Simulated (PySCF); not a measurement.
# Timings for C5H10FNO: PBE, PBE0 and more

C5H10FNO (SMILES CCC(CF)NC=O) has 18 atoms, and is taken here as neutral and with spin multiplicity 1. An NMR calculation at the PBE0/pcSseg-1 level (186 basis functions) took 35 s in PySCF, on 1 thread of an Arm Neoverse V1. Every run below took under a minute.

Neighbour distances include: C–F 1.38 Å, C–O 1.21 Å, C–N 1.34 to 1.45 Å, C–C 1.52 to 1.53 Å. NMR calculations with field gradients, run with PySCF 2.14.0 (with in-house routines). Settings: density fitting. Hardware for each run: 1 thread of an Arm Neoverse V1.
- PBE (pcSseg-1, 186 functions): 43 s; mean C shielding 113.3 ppm, mean H shielding 28.22 ppm, HOMO–LUMO gap 5.48 eV
- PBE0 (pcSseg-1, 186 functions; also fields on a grid): 35 s; mean C shielding 117.9 ppm, mean H shielding 28.37 ppm, HOMO–LUMO gap 8.26 eV
- ωB97X-D (6-31++G**, 204 functions; continuum solvent, methanol): 44 s; mean C shielding 132.0 ppm, mean H shielding 28.38 ppm, HOMO–LUMO gap 10.72 eV

No ratio to PBE/pcSseg-1 is drawn for PBE0/pcSseg-1 or ωB97X-D/6-31++G**, since the runs differ in settings.

Each time is the wall time of a single run on a shared host, where other jobs can slow it. The results hold for the settings shown, and need not be converged.
